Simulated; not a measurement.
# What PBE0 and CCSD(T) cost for GeSi2H5

GeSi2H5 has 8 atoms, and is taken here with a charge of +1 and with spin multiplicity 1. A run at the CCSD(T)/def2-TZVP level (152 basis functions) finished in 19 s, on 2 threads of an Intel Xeon Platinum 8259CL (Cascade Lake). Every run below took under a minute.

Neighbour distances: Ge–Si 2.52 Å, Si–Si 2.30 Å, Ge–H 1.82 Å, Si–H 1.50 to 1.71 Å. Single points, computed with an electronic-structure code. Each one ran with 2 threads of an Intel Xeon Platinum 8259CL (Cascade Lake).
- PBE0 (def2-TZVPD, 185 functions; also forces): 6.6 s; energy −2658.18384 hartree, HOMO–LUMO gap 2.96 eV
- CCSD(T) (def2-TZVP, 152 functions; 19 frozen orbitals): 19 s; energy −2656.37122 hartree, correlation energy −0.51135 hartree

No cost ratio is given, since the runs differ in settings.

The CCSD(T)/def2-TZVP run was launched with `dft run input.yaml --threads 2 --pin off --max-ram 4350MiB --events-out events.jsonl --progress --plain --runs-dir runs`.

Times are wall-clock times, each measured once on a host shared with other jobs, which makes it rough. The times of the program are those of a development build of December 2026. Unless noted, its times include a search for a lower state from other starts. The results hold for the settings shown, and need not be converged.
